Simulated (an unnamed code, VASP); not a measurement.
# How long does r²SCAN take for CaWO4?

The system is a crystal of composition CaWO4. A relaxation of cell and atoms at the r²SCAN+rVV10 level (6 atoms, 8×8×6 k mesh) needed 3.4 min in the unnamed code, on 2 threads of an Arm Neoverse V1.

Starting cell: 6 atoms, space group C2/m, edges of 6.732, 6.732 and 5.895 Å, angles of 135.2°, 135.2° and 26.5°, 13.61 Å³ per atom. Relaxation of cell and atoms, computed with the unnamed code. Settings: plane waves to 500 eV with PAW; an 8×8×6 k mesh; no spin polarisation. r²SCAN+rVV10 took 3.4 min on 2 threads of an Arm Neoverse V1. Result: relaxed volume 12.79 Å³/atom, gap 1.99 eV.

The cell is the same as at the start above. Single point with forces and stress, computed with VASP 6.6.1. Settings: plane waves to 600 eV with PAW (Ca_sv, O, W_sv); an 8×8×4 k mesh; no spin polarisation; PBEsol. Result: gap 1.90 eV, pressure 1.4 GPa, largest force 0.213 eV/Å.

The r²SCAN+rVV10 run was launched with `dft run input.yaml --threads 2 --pin off --max-ram 2211MiB --backend cpu --events-out ev --progress --plain --runs-dir out`.

Times are wall-clock times, each measured once on a shared host, where other jobs can slow it. The times of the unnamed code are those of a development build of December 2026. Gaps are read on the k mesh, which can miss the band edges. Results belong to these settings; their convergence is not shown here.
